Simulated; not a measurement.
# How long does r²SCAN take for RbYSe2?

The system is a crystal of composition RbYSe2. A relaxation of cell and atoms at the r²SCAN level (4 atoms, 9×9×9 k mesh) took 16 s, on 8 threads of an Intel Xeon Platinum 8488C (Sapphire Rapids). Every run below took under a minute.

Starting cell: 4 atoms, space group R-3m, edges of 8.269 Å, angles of 29.7°, 30.78 Å³ per atom. Relaxation of cell and atoms, run with an electronic-structure code. Further output: fields on a grid. Settings: plane waves to 500 eV with PAW; a 9×9×9 k mesh; no spin polarisation. r²SCAN took 16 s on 8 threads of an Intel Xeon Platinum 8488C (Sapphire Rapids). Result: relaxed volume 30.70 Å³/atom, gap 2.39 eV.

Starting cell: 4 atoms, space group R-3m, edges of 8.319 Å, angles of 29.7°, 31.29 Å³ per atom. Relaxation of cell and atoms, computed with an electronic-structure code. Settings: plane waves to 420 eV with PAW; a 9×9×9 k mesh; no spin polarisation. PBE took 9.6 s on 8 threads of an Arm Neoverse V2. Result: relaxed volume 31.09 Å³/atom, gap 1.99 eV.

The r²SCAN run was launched with `dft run input.yaml --threads 8 --pin off --max-ram 14336MiB --backend cpu --events-out ev --progress --plain --runs-dir out`.

Each time is the wall time of a single run on a shared host, where other jobs can slow it. The program was a development build of December 2026, and later builds may differ in speed. Gaps are read on the k mesh, which can miss the band edges. Results belong to these settings; their convergence is not shown here.
